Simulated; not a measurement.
# Timings for CdSiH4O2: HF and r²SCAN

CdSiH4O2 has 8 atoms, and is taken here as neutral and with spin multiplicity 1. A run at the r²SCAN-D4/def2-SVP level (97 basis functions) finished in 1.5 s, on 2 threads of an Intel Xeon Platinum 8488C (Sapphire Rapids). Every run below took under ten seconds.

Neighbour distances: Cd–Si 2.91 Å, Si–O 1.61 to 1.66 Å, Cd–H 1.66 to 1.67 Å, O–H 0.96 to 0.97 Å. Single points, computed with an electronic-structure code. Each run used 2 threads of an Intel Xeon Platinum 8488C (Sapphire Rapids).

| Method | Basis | Energy (hartree) | HOMO–LUMO gap (eV) | Wall time | Notes |
| --- | --- | --- | --- | --- | --- |
| r²SCAN-D4 | def2-SVP (97 functions) | −609.82599 | 3.96 | 1.5 s | no search from other starts; core potential |
| HF | STO-3G (50 functions) | −5847.18237 | – | 0.48 s |  |

No cost ratio is given, since the runs differ in settings.

The r²SCAN-D4/def2-SVP run was launched with `dft run input.yaml --threads 2 --pin off --max-ram 5220MiB --events-out events.jsonl --progress --plain --runs-dir runs`.

Each time is the wall time of a single run on a shared host, where other jobs can slow it. The program was a development build of December 2026, and later builds may differ in speed. Unless noted, its times include a search for a lower state from other starts. Results belong to these settings; their convergence is not shown here.
